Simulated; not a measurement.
# How long does HSE06 take for Ge18F2?

The system is a slab of composition Ge18F2. A run at the HSE06 level (20 atoms, 4×4×1 k mesh) took 21 s, on one NVIDIA GB200 GPU and 8 threads of an Arm Neoverse V2.

Cell: 20 atoms, edges of 4.013, 4.013 and 42.534 Å, angles of 90°, 90° and 120°. Single points with forces, populations and analysis of states, computed with an electronic-structure code. Settings: a 4×4×1 k mesh; no spin polarisation. Each one ran with one NVIDIA GB200 GPU and 8 threads of an Arm Neoverse V2.

| Method | Basis | Gap (eV) | Largest force (eV/Å) | Wall time |
| --- | --- | --- | --- | --- |
| r²SCAN | PAW, 500 eV | 0.44 | 0.249 | 2.9 s |
| HSE06 | PAW, 420 eV | 0.84 | 0.324 | 21 s |

No cost ratio is given, since the runs differ in settings.

The HSE06 run was launched with `dft run in.yaml --threads 8 --pin off --max-ram 118750MiB --runs-dir r --events-out ev --progress --plain --backend cuda --devices 0, --max-vram 170GiB`.

Times are wall-clock times, each measured once on a host shared with other jobs, which makes it rough. Other jobs may have used the GPU too. The times of the program are those of a development build of December 2026. Gaps lie between the cell's highest filled and lowest empty level on the k mesh. Results belong to these settings; their convergence is not shown here.
